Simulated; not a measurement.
# The cost of calculations on C2H3NSi

C2H3NSi has 7 atoms, and is taken here as neutral and with spin multiplicity 1. A run at the CCSD(T)/def2-TZVPP level (177 basis functions) needed 98 s, on 2 threads of an Intel Xeon Platinum 8175M (Skylake).

Neighbour distances: Si–C 1.64 to 1.89 Å, C–N 1.26 Å, N–H 1.02 Å, C–H 1.08 to 1.10 Å. Single points, computed with an electronic-structure code. Settings: def2-TZVPP (177 functions). Each run used 2 threads of an Intel Xeon Platinum 8175M (Skylake).
- PBE-D4: 2.9 s; energy −421.84765 hartree
- r²SCAN-D4: 5.5 s; energy −422.04482 hartree
- B3LYP-D4: 4.2 s; energy −422.18054 hartree
- PBE0-D4: 4.0 s; energy −421.86490 hartree, HOMO–LUMO gap 3.75 eV
- ωB97M-V: 11 s; energy −422.07274 hartree
- CCSD(T) (8 frozen orbitals): 98 s; energy −421.43084 hartree, correlation energy −0.69842 hartree

At the same numerical settings on the same kind of machine, r²SCAN-D4 took about 1.9 times as long as PBE-D4, ωB97M-V about 3.8 times and CCSD(T) about 34 times.

The CCSD(T) run was launched with `dft run in.yaml --threads 2 --pin off --events-out ev --progress --plain --max-ram 4352MiB`.

Each time is the wall time of a single run on a shared host, where other jobs can slow it. The program was a development build of December 2026, and later builds may differ in speed. Unless noted, its times include a search for a lower state from other starts. Results belong to these settings; their convergence is not shown here.
